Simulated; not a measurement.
# HgBr2 at 8 levels of theory: results, times and hardware

The system is a crystal of composition HgBr2. A run at the G₀W₀@PBE level (3 atoms, 4×4×4 k mesh) finished in 8.0 min, on 2 threads of an Arm Neoverse V1.

Cell: 3 atoms, space group R3m, edges of 7.002 Å, angles of 32.1°, 28.78 Å³ per atom. Single points, computed with an electronic-structure code. Settings: no spin polarisation.

| Method | Basis | k mesh | Gap (eV) | Pressure (GPa) | Largest force (eV/Å) | Wall time | Hardware | Notes |
| --- | --- | --- | --- | --- | --- | --- | --- | --- |
| PBE | PAW, 420 eV | 6×6×6 | 1.22 | 2.4 | 0.102 | 2.4 s | 4 threads, Arm Neoverse N1 | also forces and stress |
| r²SCAN | PAW, 500 eV | 8×8×8 | 1.58 | 1.0 | 0.005 | 13 s | 2 threads, Arm Neoverse V2 | also forces, stress and bands on a path |
| HSE06 | PAW, 420 eV | 4×4×4 | 2.21 | 0.9 | 0.176 | 42 s | 4 threads, Arm Neoverse V1 | also forces, stress and bands on a path |
| PBE0 | PAW, 420 eV | 6×6×6 | 2.86 | 0.8 | 0.186 | 8.1 min | 2 threads, Arm Neoverse N1 | also forces, stress and bands on a path |
| G₀W₀@HSE06 | PAW, 420 eV | 4×4×4 | 2.81 | – | – | 12 min | 2 threads, Arm Neoverse V1 | 324 empty bands; screening to 140 eV; contour deformation |
| G₀W₀@LDA | PAW, 420 eV | 4×4×4 | 2.07 | – | – | 8.0 min | 2 threads, Arm Neoverse V1 | 324 empty bands; screening to 140 eV; contour deformation |
| G₀W₀@PBE | PAW, 420 eV | 4×4×4 | 2.20 | – | – | 8.0 min | 2 threads, Arm Neoverse V1 | 324 empty bands; screening to 140 eV; contour deformation |

No ratio to PBE is drawn for the higher levels, since the runs differ in hardware and settings. The gap is 1.64 eV wider with PBE0 than with PBE. The 2.81 eV of G₀W₀@HSE06 is a quasiparticle gap; its starting point has 2.21 eV.

Starting cell: 3 atoms, space group R3m, edges of 7.133 Å, angles of 31.5°, 29.30 Å³ per atom. Relaxation of cell and atoms, run with an electronic-structure code. Further output: fields on a grid. Settings: plane waves to 500 eV with PAW; an 8×8×8 k mesh; no spin polarisation. r²SCAN+rVV10 took 81 s on 2 threads of an AMD EPYC 7R13 (Zen 3). Result: relaxed volume 28.80 Å³/atom, gap 1.55 eV.

The G₀W₀@PBE run was launched with `dft run input.yaml --threads 2 --pin off --max-ram 3686MiB --backend cpu --events-out ev --progress --plain --runs-dir out`.

Times are wall-clock times, each measured once on a host shared with other jobs, which makes it rough. The program was a development build of December 2026, and later builds may differ in speed. Gaps are read on the k mesh, which can miss the band edges. Results belong to these settings; their convergence is not shown here.
